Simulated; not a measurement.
Timings for C6H7FOS: HF and r²SCAN

C6H7FOS (SMILES CC=C1CC=C(F)S1=O) has 16 atoms, and is taken here as neutral and with spin multiplicity 1. A run at the r²SCAN-D4/def2-SVP level (165 basis functions) finished in 2.9 s, on 4 threads of an Arm Neoverse V2.

Neighbour distances include: S–O 1.46 Å, C–S 1.83 Å, C–F 1.34 Å, C–C 1.32 to 1.50 Å. Single points, computed with an electronic-structure code. Hardware for each run: 4 threads of an Arm Neoverse V2.

Method     Basis                     Energy (hartree)  Wall time  Notes
r²SCAN-D4  def2-SVP (165 functions)  −805.32748        2.9 s      no search from other starts
HF         STO-3G (56 functions)     −793.33389        0.26 s

No ratio is drawn from the two times, since the runs differ in settings.

The r²SCAN-D4/def2-SVP run was launched with:
    dft run input.yaml --threads 4 --pin off --max-ram 7830MiB --events-out events.jsonl --progress --plain --runs-dir runs

Each time is the wall time of a single run on a shared host, where other jobs can slow it. The program was a development build of December 2026, and later builds may differ in speed. Unless noted, its times include a search for a lower state from other starts. The results hold for the settings shown, and need not be converged.
